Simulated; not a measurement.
# Timings for C4H3ClF2O: HF and r²SCAN

C4H3ClF2O (SMILES O=C1C(F)C(Cl)C1F) has 11 atoms, and is taken here as neutral and with spin multiplicity 1. A run at the r²SCAN-D4/def2-SVP level (131 basis functions) needed 1.9 s, on 4 threads of an Arm Neoverse V1. Every run below took under ten seconds.

Neighbour distances include: C–Cl 1.77 Å, C–F 1.35 Å, C–O 1.18 Å, C–C 1.54 to 1.55 Å. Single points, run with an electronic-structure code. Each one ran with 4 threads of an Arm Neoverse V1.

| Method | Basis | Energy (hartree) | Wall time | Notes |
| --- | --- | --- | --- | --- |
| r²SCAN-D4 | def2-SVP (131 functions) | −888.56980 | 1.9 s | no search from other starts |
| HF | STO-3G (47 functions) | −875.81624 | 0.20 s |  |

No cost ratio is given, since the runs differ in settings.

The r²SCAN-D4/def2-SVP run was launched with `dft run input.yaml --threads 4 --pin off --max-ram 7830MiB --events-out events.jsonl --progress --plain --runs-dir runs`.

Each time is the wall time of a single run on a host shared with other jobs, which makes it rough. The times of the program are those of a development build of December 2026. Unless noted, its times include a search for a lower state from other starts. Results belong to these settings; their convergence is not shown here.
